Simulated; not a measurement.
# C11H13FZr at 11 levels of theory: results, times and hardware

C11H13FZr (SMILES [CH3][Zr]12345678([F])([CH]9[CH]1[CH]2[CH]3[CH]94)[CH]1[CH]5[CH]6[CH]7[CH]18) has 26 atoms, and is taken here as neutral and with spin multiplicity 1. A run at the CCSD(T)/def2-TZVPP level (610 basis functions) took 1.8 min, on one NVIDIA H100 GPU and 11 threads of an AMD EPYC 7R13 (Zen 3).

Neighbour distances: Zr–F 1.94 Å, Zr–C 2.27 to 2.55 Å, C–C 1.40 to 1.42 Å, C–H 1.08 to 1.10 Å. Single points, computed with an electronic-structure code. Settings: core potential. Each one ran with one NVIDIA H100 GPU and 11 threads of an AMD EPYC 7R13 (Zen 3).

| Method | Basis | Energy (hartree) | Correlation energy (hartree) | HOMO–LUMO gap (eV) | Dipole (D) | Wall time | Notes |
| --- | --- | --- | --- | --- | --- | --- | --- |
| LDA | def2-TZVPP (610 functions) | −569.56201 | – | 3.88 | – | 13 s |  |
| revPBE-D4 | def2-TZVPP (610 functions) | −574.19930 | – | 4.02 | – | 13 s |  |
| B97M-V | def2-TZVPP (610 functions) | −574.25965 | – | 4.46 | – | 13 s |  |
| r²SCAN-D4 | def2-TZVPP (610 functions) | −573.99299 | – | 4.40 | 2.40 | 12 s | also forces |
| BHLYP-D4 | def2-TZVPP (610 functions) | −573.86851 | – | 7.86 | – | 8.5 s |  |
| HSE06-D4 | def2-TZVPP (610 functions) | −573.61589 | – | 5.22 | – | 12 s |  |
| PBE0-D4 | def2-TZVPP (610 functions) | −573.64813 | – | 5.98 | – | 12 s |  |
| PBE-QIDH | def2-TZVPP (610 functions) | −573.50518 | – | – | – | 12 s | 12 frozen orbitals |
| MP2 | def2-QZVPP (1155 functions) | −573.06604 | −2.63456 | – | – | 12 s | 12 frozen orbitals |
| RPA@PBE | def2-TZVPP (610 functions) | −574.06578 | −3.79315 | – | – | 8.5 s | 12 frozen orbitals |
| CCSD(T) | def2-TZVPP (610 functions) | −573.00294 | −2.59705 | – | – | 1.8 min | 12 frozen orbitals |

No ratio to LDA/def2-TZVPP is drawn for the higher levels, because of different settings or a GPU on a shared host.

The CCSD(T)/def2-TZVPP run was launched with `dft run in.yaml --threads 11 --pin off --events-out ev --progress --plain --max-ram 174080MiB --backend cuda --devices 0, --max-vram 75GiB`.

Times are wall-clock times, each measured once on a shared host, where other jobs can slow it. The program was a development build of December 2026, and later builds may differ in speed. Unless noted, its times include a search for a lower state from other starts. The results hold for the settings shown, and need not be converged.
